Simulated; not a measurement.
# How long does r²SCAN take for CuSi2P3?

The system is a crystal of composition CuSi2P3. A run at the r²SCAN level (6 atoms, 12×12×4 k mesh) took 4.3 min, on 1 thread of an Arm Neoverse V2. Every run below took under five minutes.

Cell: 6 atoms, space group P3m1, edges of 3.743, 3.743 and 9.064 Å, angles of 90°, 90° and 120°, 18.33 Å³ per atom. Single points with forces, stress, bands on a path, DOS, Bader charges, populations and fields on a grid, run with an electronic-structure code. Settings: a 12×12×4 k mesh; no spin polarisation. Each one ran with 1 thread of an Arm Neoverse V2.
- PBE (plane waves to 420 eV with PAW): 2.7 min; no gap, pressure 0.0 GPa, largest force 0.002 eV/Å
- PBEsol (plane waves to 420 eV with PAW): 2.7 min; no gap, pressure −2.9 GPa, largest force 0.138 eV/Å
- r²SCAN (plane waves to 500 eV with PAW): 4.3 min; no gap, pressure −2.2 GPa, largest force 0.192 eV/Å

No ratio to PBE is drawn for r²SCAN, since the runs differ in settings.

The r²SCAN run was launched with `dft run input.yaml --threads 1 --pin off --max-ram 2560MiB --backend cpu --events-out ev --progress --plain --runs-dir out`.

Times are wall-clock times, each measured once on a shared host, where other jobs can slow it. The program was a development build of December 2026, and later builds may differ in speed. Results belong to these settings; their convergence is not shown here.
